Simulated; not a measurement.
# How long does CCSD(T) take for C2H3BO?

C2H3BO (SMILES C#CBO) has 7 atoms, and is taken here as neutral and with spin multiplicity 1. A run at the CCSD(T)/def2-TZVPP level (166 basis functions) needed 27 s, on 2 threads of an Arm Neoverse V2. Every run below took under a minute.

Neighbour distances include: B–O 1.35 Å, C–C 1.21 Å, B–C 1.53 Å, O–H 0.96 Å. Single points, computed with an electronic-structure code. Each one ran with 2 threads of an Arm Neoverse V2.

| Method | Basis | Energy (hartree) | Correlation energy (hartree) | HOMO–LUMO gap (eV) | Dipole (D) | Wall time | Notes |
| --- | --- | --- | --- | --- | --- | --- | --- |
| BLYP-D4 | def2-TZVPP (166 functions) | −178.10752 | – | 4.85 | – | 1.4 s |  |
| revPBE-D4 | def2-TZVPP (166 functions) | −178.10566 | – | 4.89 | – | 1.3 s |  |
| B97M-V | def2-TZVPP (166 functions) | −178.13724 | – | 5.40 | – | 6.5 s |  |
| r²SCAN-D4 | def2-TZVPP (166 functions) | −178.04368 | – | 5.35 | 2.01 | 3.2 s | also forces |
| HSE06-D4 | def2-TZVPP (166 functions) | −177.92292 | – | 6.27 | – | 1.9 s |  |
| PBE0-D4 | def2-TZVPP (166 functions) | −177.93268 | – | 7.06 | – | 1.7 s |  |
| r²SCANh-D4 | def2-TZVPP (166 functions) | −178.03396 | – | 6.17 | – | 3.1 s |  |
| PBE-QIDH | def2-TZVPP (166 functions) | −177.90262 | – | – | – | 3.0 s | 4 frozen orbitals |
| MP2 | def2-QZVPP (318 functions) | −177.78585 | −0.67978 | – | – | 11 s | 4 frozen orbitals |
| RPA@PBE | def2-TZVPP (166 functions) | −178.07299 | −1.01363 | – | – | 2.9 s | 4 frozen orbitals |
| CCSD(T) | def2-TZVPP (166 functions) | −177.78042 | −0.68235 | – | – | 27 s | 4 frozen orbitals |

At the same numerical settings on the same kind of machine, PBE-QIDH/def2-TZVPP took about 2.1 times as long as BLYP-D4/def2-TZVPP, RPA@PBE/def2-TZVPP about 2.0 times and CCSD(T)/def2-TZVPP about 18 times. No ratio to BLYP-D4/def2-TZVPP is drawn for r²SCAN-D4/def2-TZVPP or MP2/def2-QZVPP, since the runs differ in settings.

The CCSD(T)/def2-TZVPP run was launched with `dft run in.yaml --threads 2 --pin off --events-out ev --progress --plain --max-ram 4352MiB`.

Times are wall-clock times, each measured once on a host shared with other jobs, which makes it rough. The program was a development build of December 2026, and later builds may differ in speed. Unless noted, its times include a search for a lower state from other starts. The results hold for the settings shown, and need not be converged.
